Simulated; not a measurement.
# The cost of calculations on Si2N2H7O2F

Si2N2H7O2F (SMILES N[SiH](F)[Si](N)(O)O) has 14 atoms, and is taken here as neutral and with spin multiplicity 1. A run at the CCSD(T)/def2-TZVPP level (337 basis functions) took 14 s, on one NVIDIA H100 GPU and 2 threads of an AMD EPYC 7R13 (Zen 3).

Neighbour distances include: Si–Si 2.34 Å, Si–F 1.62 Å, Si–O 1.65 Å, Si–N 1.70 to 1.71 Å. Single points, computed with an electronic-structure code. Hardware for each run: one NVIDIA H100 GPU and 2 threads of an AMD EPYC 7R13 (Zen 3).

| Method | Basis | Energy (hartree) | Correlation energy (hartree) | HOMO–LUMO gap (eV) | Dipole (D) | Wall time | Notes |
| --- | --- | --- | --- | --- | --- | --- | --- |
| PBE-D4 | def2-TZVPP (337 functions) | −942.75060 | – | 5.31 | 1.26 | 2.9 s | also forces |
| r²SCAN-D4 | def2-TZVPP (337 functions) | −943.20928 | – | 5.93 | 1.27 | 3.2 s | also forces |
| B3LYP-D4 | def2-TZVPP (337 functions) | −943.49379 | – | 7.06 | 1.24 | 3.6 s | also forces |
| PBE0-D4 | def2-TZVPP (337 functions) | −942.81297 | – | 7.49 | – | 2.9 s |  |
| ωB97X-V | def2-TZVPP (337 functions) | −943.21843 | – | 11.86 | – | 4.5 s |  |
| B2PLYP | def2-TZVPP (337 functions) | −942.96023 | – | – | – | 3.7 s | 15 frozen orbitals |
| MP2 | def2-QZVPP (635 functions) | −941.99535 | −1.50762 | – | – | 3.5 s | 15 frozen orbitals |
| CCSD(T) | def2-TZVPP (337 functions) | −941.92851 | −1.47754 | – | – | 14 s | 15 frozen orbitals |

No ratio to PBE-D4/def2-TZVPP is drawn for the higher levels, because of different settings or a GPU on a shared host.

The CCSD(T)/def2-TZVPP run was launched with `dft run in.yaml --threads 2 --pin off --events-out ev --progress --plain --max-ram 22528MiB --backend cuda --devices 0, --max-vram 18GiB`.

Each time is the wall time of a single run on a host shared with other jobs, which makes it rough. Other jobs may have used the GPU too. The program was a development build of December 2026, and later builds may differ in speed. Unless noted, its times include a search for a lower state from other starts. The results hold for the settings shown, and need not be converged.
